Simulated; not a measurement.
# Timings for CH2Cl2Sn2: HF and r²SCAN

CH2Cl2Sn2 has 7 atoms, and is taken here as neutral and with spin multiplicity 1. A run at the r²SCAN-D4/def2-SVP level (112 basis functions) finished in 1.9 s, on 2 threads of an Intel Xeon Platinum 8488C (Sapphire Rapids). Every run below took under ten seconds.

Neighbour distances: Sn–Cl 2.37 to 2.81 Å, Sn–C 2.21 to 2.36 Å, C–H 1.10 Å. Single points, run with an electronic-structure code. Hardware for each run: 2 threads of an Intel Xeon Platinum 8488C (Sapphire Rapids).

| Method | Basis | Energy (hartree) | Wall time | Notes |
| --- | --- | --- | --- | --- |
| r²SCAN-D4 | def2-SVP (112 functions) | −1388.17791 | 1.9 s | no search from other starts; core potential |
| HF | STO-3G (79 functions) | −12874.44856 | 1.3 s |  |

No cost ratio is given, since the runs differ in settings.

The r²SCAN-D4/def2-SVP run was launched with `dft run input.yaml --threads 2 --pin off --max-ram 4350MiB --events-out events.jsonl --progress --plain --runs-dir runs`.

Times are wall-clock times, each measured once on a shared host, where other jobs can slow it. The times of the program are those of a development build of December 2026. Unless noted, its times include a search for a lower state from other starts. The results hold for the settings shown, and need not be converged.
